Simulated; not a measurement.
# The cost of calculations on CH5AlOSe

CH5AlOSe has 9 atoms, and is taken here as neutral and with spin multiplicity 1. A run at the CCSD(T)/def2-TZVPP level (222 basis functions) needed 66 s, on 4 threads of an Intel Xeon Platinum 8259CL (Cascade Lake). Every run below took under five minutes.

Neighbour distances include: Al–Se 2.66 Å, C–Se 2.05 Å, Al–O 1.77 Å, C–O 1.35 Å. Single points, run with an electronic-structure code. Hardware for each run: 4 threads of an Intel Xeon Platinum 8259CL (Cascade Lake).

| Method | Basis | Energy (hartree) | Correlation energy (hartree) | HOMO–LUMO gap (eV) | Dipole (D) | Wall time | Notes |
| --- | --- | --- | --- | --- | --- | --- | --- |
| BLYP-D4 | def2-TZVPP (222 functions) | −2760.42302 | – | 4.38 | – | 1.8 s |  |
| revPBE-D4 | def2-TZVPP (222 functions) | −2760.13635 | – | 4.41 | – | 1.8 s |  |
| B97M-V | def2-TZVPP (222 functions) | −2759.89107 | – | 4.99 | – | 7.5 s |  |
| r²SCAN-D4 | def2-TZVPP (222 functions) | −2760.30778 | – | 4.93 | 2.61 | 3.9 s | also forces |
| HSE06-D4 | def2-TZVPP (222 functions) | −2759.87147 | – | 5.85 | – | 3.3 s |  |
| LC-ωPBE | def2-TZVPP (222 functions) | −2759.92267 | – | 11.51 | – | 2.5 s |  |
| PBE0-D4 | def2-TZVPP (222 functions) | −2759.88080 | – | 6.63 | – | 2.7 s |  |
| B2PLYP | def2-TZVPP (222 functions) | −2759.82100 | – | – | – | 5.0 s | 16 frozen orbitals |
| MP2 | def2-QZVPP (423 functions) | −2758.65767 | −1.11235 | – | – | 19 s | 16 frozen orbitals |
| RPA@PBE | def2-TZVPP (222 functions) | −2758.67348 | −1.24897 | – | – | 4.4 s | 16 frozen orbitals |
| CCSD(T) | def2-TZVPP (222 functions) | −2758.31859 | −0.83350 | – | – | 66 s | 16 frozen orbitals |

At the same numerical settings on the same kind of machine, B2PLYP/def2-TZVPP took about 2.9 times as long as BLYP-D4/def2-TZVPP, RPA@PBE/def2-TZVPP about 2.5 times and CCSD(T)/def2-TZVPP about 38 times. No ratio to BLYP-D4/def2-TZVPP is drawn for r²SCAN-D4/def2-TZVPP or MP2/def2-QZVPP, since the runs differ in settings.

The CCSD(T)/def2-TZVPP run was launched with `dft run in.yaml --threads 4 --pin off --events-out ev --progress --plain --max-ram 10444MiB`.

Each time is the wall time of a single run on a shared host, where other jobs can slow it. The program was a development build of December 2026, and later builds may differ in speed. Unless noted, its times include a search for a lower state from other starts. Results belong to these settings; their convergence is not shown here.
